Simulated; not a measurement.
# How long does CCSD(T) take for CHBCuSe?

CHBCuSe (SMILES [Cu][C]1=[Se+]B1) has 5 atoms, and is taken here with a charge of +1 and with spin multiplicity 1. A run at the CCSD(T)/def2-TZVP level (161 basis functions) finished in 38 s, on 2 threads of an Arm Neoverse V2. Every run below took under a minute.

Neighbour distances include: C–Se 1.86 Å, B–Se 1.93 Å, Cu–C 1.87 Å, B–C 1.49 Å. Single points, run with an electronic-structure code. Each run used 2 threads of an Arm Neoverse V2.
- PBE0 (def2-TZVPD, 188 functions; also forces): 7.5 s; energy −4104.72629 hartree, HOMO–LUMO gap 3.66 eV
- CCSD(T) (def2-TZVP, 161 functions; 16 frozen orbitals): 38 s; energy −4102.76863 hartree, correlation energy −1.12765 hartree

No ratio is drawn from the two times, since the runs differ in settings.

Another geometry was used too. Neighbour distances include: C–Se 1.83 Å, B–Se 1.87 Å, Cu–C 1.95 Å, B–C 1.49 Å. Single point, run with an electronic-structure code. Settings: def2-SVP (96 functions); no search from other starts. r²SCAN-D4 took 2.0 s on 2 threads of an Arm Neoverse V2. Result: energy −4104.67205 hartree.

The CCSD(T)/def2-TZVP run was launched with `dft run input.yaml --threads 2 --pin off --max-ram 4350MiB --events-out events.jsonl --progress --plain --runs-dir runs`.

Times are wall-clock times, each measured once on a host shared with other jobs, which makes it rough. The times of the program are those of a development build of December 2026. Unless noted, its times include a search for a lower state from other starts. Results belong to these settings; their convergence is not shown here.
